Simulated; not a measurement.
# What PBE and CCSD(T) cost for Al2BH5O

Al2BH5O has 9 atoms, and is taken here as neutral and with spin multiplicity 1. A run at the CCSD(T)/def2-TZVPP level (216 basis functions) finished in 63 s, on 2 threads of an Arm Neoverse V1.

Neighbour distances include: Al–O 1.69 Å, Al–B 2.16 Å, B–O 1.34 Å, Al–H 1.58 to 1.60 Å. Single points, run with an electronic-structure code. Settings: def2-TZVPP (216 functions). Each run used 2 threads of an Arm Neoverse V1.

| Method | Energy (hartree) | Correlation energy (hartree) | HOMO–LUMO gap (eV) | Wall time | Notes |
| --- | --- | --- | --- | --- | --- |
| PBE-D4 | −587.61935 | – | – | 2.6 s |  |
| r²SCAN-D4 | −587.91267 | – | – | 5.5 s |  |
| B3LYP-D4 | −588.09772 | – | – | 3.3 s |  |
| PBE0-D4 | −587.67560 | – | 4.94 | 3.7 s |  |
| ωB97M-V | −587.94643 | – | – | 12 s |  |
| CCSD(T) | −586.95140 | −0.55110 | – | 63 s | 12 frozen orbitals |

With matching settings and hardware, r²SCAN-D4 took about 2.1 times as long as PBE-D4, ωB97M-V about 4.4 times and CCSD(T) about 24 times.

The CCSD(T) run was launched with `dft run in.yaml --threads 2 --pin off --events-out ev --progress --plain --max-ram 4352MiB`.

Times are wall-clock times, each measured once on a shared host, where other jobs can slow it. The program was a development build of December 2026, and later builds may differ in speed. Unless noted, its times include a search for a lower state from other starts. Results belong to these settings; their convergence is not shown here.
